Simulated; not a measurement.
# What PBE and B3LYP cost for B4P4H14

B4P4H14 has 22 atoms, and is taken here with a charge of −1 and with spin multiplicity 2. A run at the B3LYP-D4/def2-SVP level (198 basis functions) took 18 s, on 4 threads of an Arm Neoverse V2, building on an earlier run. Every run below took under a minute.

Neighbour distances: B–P 1.96 to 1.97 Å, P–H 1.43 Å, B–H 1.22 Å. Single points, computed with an electronic-structure code. Settings: def2-SVP (198 functions); unrestricted; no search from other starts. Each run used 4 threads of an Arm Neoverse V2.

| Method | Energy (hartree) | Wall time | Notes |
| --- | --- | --- | --- |
| PBE-D4 | −1471.98041 | 16 s | started from an earlier run |
| B3LYP-D4 | −1472.90719 | 18 s | started from an earlier run |
| PBE0-D4 | −1472.14428 | 32 s |  |

No ratio to PBE-D4 is drawn for B3LYP-D4 or PBE0-D4, because of different settings or a start from an earlier run. The highest filled level lies above zero in at least one run, where the extra charge is then held only by the finite basis.

The B3LYP-D4 run was launched with `dft run in.yaml --threads 4 --pin off --events-out ev --progress --plain --max-ram 4787MiB`.

Times are wall-clock times, each measured once on a shared host, where other jobs can slow it. The program was a development build of December 2026, and later builds may differ in speed. Results belong to these settings; their convergence is not shown here.
